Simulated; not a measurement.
BSiN: results and run times by method

BSiN has 3 atoms, and is taken here as neutral and with spin multiplicity 1. A run at the CCSDT(Q)/cc-pVTZ level (94 basis functions) finished in 21 s, on one NVIDIA H100 GPU and 2 threads of an AMD EPYC 7R13 (Zen 3).

Neighbour distances: Si–N 1.58 Å, B–N 1.37 Å. Single points, computed with an electronic-structure code.

Method    Basis                       Energy (hartree)  Correlation energy (hartree)  HOMO–LUMO gap (eV)  Wall time  Hardware                         Notes
BLYP      cc-pVDZ (46 functions)      −369.00363        –                             –                   12 s       1 thread, Intel Xeon at 2.5 GHz
PBE       cc-pVDZ (46 functions)      −368.76102        –                             0.82                8.5 s      1 thread, Intel Xeon at 2.5 GHz
r²SCAN    cc-pVDZ (46 functions)      −368.93356        –                             –                   21 s       1 thread, Intel Xeon at 2.5 GHz
HF        cc-pVDZ (46 functions)      −368.00669        –                             8.92                3.1 s      1 thread, Intel Xeon at 2.5 GHz
B3LYP     cc-pVDZ (46 functions)      −369.03825        –                             –                   4.5 s      1 thread, Intel Xeon at 2.5 GHz
PBE0      cc-pVDZ (46 functions)      −368.78823        –                             2.84                3.5 s      1 thread, Intel Xeon at 2.5 GHz
ωB97M-V   cc-pVDZ (46 functions)      −368.98719        –                             7.14                12 s       1 thread, Intel Xeon at 2.5 GHz
B2PLYP    cc-pVDZ (46 functions)      −368.81808        –                             –                   7.1 s      1 thread, Intel Xeon at 2.5 GHz  7 frozen orbitals
MP2       cc-pVDZ (46 functions)      −368.30729        −0.30060                      –                   7.0 s      1 thread, Intel Xeon at 2.5 GHz  no frozen orbitals
RPA@PBE   cc-pVDZ (46 functions)      −368.47008        −0.48771                      –                   18 s       1 thread, Intel Xeon at 2.5 GHz  7 frozen orbitals
CCSD(T)   cc-pVDZ (46 functions)      −368.33735        −0.33067                      –                   6.0 s      1 thread, Intel Xeon at 2.5 GHz  7 frozen orbitals
CCSD(T)   def2-QZVPP (184 functions)  −368.47122        −0.41460                      –                   14 s       1 thread, Arm Neoverse V2        7 frozen orbitals
BCCD(T)   cc-pVDZ (46 functions)      −368.33753        −0.33084                      –                   6.0 s      1 thread, Intel Xeon at 2.5 GHz  7 frozen orbitals
CCSDT(Q)  cc-pVDZ (46 functions)      −368.33976        −0.33306                      –                   37 s       1 thread, Intel Xeon at 2.5 GHz  7 frozen orbitals
full CI   STO-3G (19 functions)       −363.77287        –                             –                   18 s       1 thread, Intel Xeon at 2.5 GHz  7 frozen orbitals

No ratio to PBE/cc-pVDZ is drawn for the higher levels, because of different hardware or settings or possibly different loads on the hosts. CCSDT(Q)/cc-pVDZ lies 2.41 millihartree below CCSD(T)/cc-pVDZ. A busy host probably lengthened several of these runs.

Another geometry was used too. Neighbour distances: Si–N 1.67 Å, B–N 1.27 Å. Single points, computed with an electronic-structure code.

Method          Basis                       Energy (hartree)  Correlation energy (hartree)  Wall time  Hardware                                             Notes
PBE             def2-QZVPP (184 functions)  −368.80298        –                             7.5 s      1 thread, Arm Neoverse V1
SC-NEVPT2(6,5)  def2-SVP (46 functions)     −368.11043        –                             5.5 s      1 thread, Intel Xeon Platinum 8259CL (Cascade Lake)  frozen core; also forces
CCSDT(Q)        cc-pVTZ (94 functions)      −368.42563        −0.39886                      21 s       1 × NVIDIA H100 + 2 threads, AMD EPYC 7R13 (Zen 3)   7 frozen orbitals

No ratio to PBE/def2-QZVPP is drawn for SC-NEVPT2(6,5)/def2-SVP or CCSDT(Q)/cc-pVTZ, since the runs differ in hardware and settings.

The CCSDT(Q)/cc-pVTZ run was launched with:
    dft run in.yaml --threads 2 --pin off --events-out ev --progress --plain --max-ram 24576MiB --backend cuda --devices 0, --max-vram 18GiB

Times are wall-clock times, each measured once on a shared host, where other jobs can slow it. Other jobs may have used the GPU too. The times of the program are those of a development build of December 2026. Unless noted, its times include a search for a lower state from other starts. Results belong to these settings; their convergence is not shown here.
